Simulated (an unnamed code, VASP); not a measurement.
# The cost of calculations on EuAgSb

The system is a crystal of composition EuAgSb.

Starting cell: 6 atoms, space group P6_3/mmc, edges of 4.771, 4.771 and 8.311 Å, angles of 90°, 90° and 120°, 27.30 Å³ per atom. Relaxations of cell and atoms, run with the unnamed code. Further output: populations. Settings: plane waves to 420 eV with PAW; a 9×9×4 k mesh; spin-polarised.
- PBE (also fields on a grid): 58 s on 8 threads of an Intel Xeon Platinum 8259CL (Cascade Lake); relaxed volume 27.15 Å³/atom, no gap, net moment 14.00 μB
- PBEsol: 44 s on 8 threads of an Arm Neoverse V2; relaxed volume 25.29 Å³/atom, no gap, net moment 13.98 μB

No cost ratio is given, since the runs differ in hardware and settings.

Another cell: 6 atoms, space group P6_3/mmc, edges of 4.712, 4.712 and 8.209 Å, angles of 90°, 90° and 120°, 26.31 Å³ per atom. Single point with forces, stress, populations and fields on a grid, run with VASP 6.6.1. Settings: plane waves to 520 eV with PAW (Ag, Eu, Sb); a 7×7×4 k mesh; spin-polarised; r²SCAN with 1 MPI rank on an Intel Xeon. Result: no gap, pressure 1.4 GPa, net moment 13.99 μB.

r²SCAN includes a first step with PBE.

Each step of the r²SCAN run was launched with `mpirun -np 1 vasp_std > vasp.out`.

Each time is the wall time of a single run on a host shared with other jobs, which makes it rough. The times of the unnamed code are those of a development build of December 2026. Some runs may not have reached the lowest state. The results hold for the settings shown, and need not be converged.
